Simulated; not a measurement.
# What r²SCAN and CCSD(T) cost for AlBSiH

AlBSiH (SMILES B=[Si+][Al]) has 4 atoms, and is taken here with a charge of +1 and with spin multiplicity 3, which need not be its ground state. A run at the CCSD(T)/def2-TZVPP level (129 basis functions) took 26 s, on 1 thread of an Arm Neoverse V1. Every run below took under a minute.

Neighbour distances: Al–Si 2.57 Å, B–Si 1.90 Å, B–H 1.19 Å. Single points, run with an electronic-structure code. Settings: unrestricted. Each run used 1 thread of an Arm Neoverse V1.

| Method | Basis | Energy (hartree) | Correlation energy (hartree) | Wall time | Notes |
| --- | --- | --- | --- | --- | --- |
| PBE0 | def2-TZVPD (132 functions) | −556.72855 | – | 6.9 s | also forces |
| CCSD(T) | def2-TZVPP (129 functions) | −556.04104 | −0.25376 | 26 s | 11 frozen orbitals |

No cost ratio is given, since the runs differ in settings.

Another geometry was used too. Neighbour distances: Al–Si 2.49 Å, B–Si 1.86 Å, B–H 1.16 Å. Single point, computed with an electronic-structure code. Settings: def2-SVP (55 functions); unrestricted; no search from other starts. r²SCAN-D4 took 3.6 s on 1 thread of an Arm Neoverse V1. Result: energy −556.69135 hartree.

The CCSD(T)/def2-TZVPP run was launched with `dft run input.yaml --threads 1 --pin off --max-ram 2610MiB --events-out events.jsonl --progress --plain --runs-dir runs`.

Times are wall-clock times, each measured once on a host shared with other jobs, which makes it rough. The times of the program are those of a development build of December 2026. Unless noted, its times include a search for a lower state from other starts. Results belong to these settings; their convergence is not shown here.
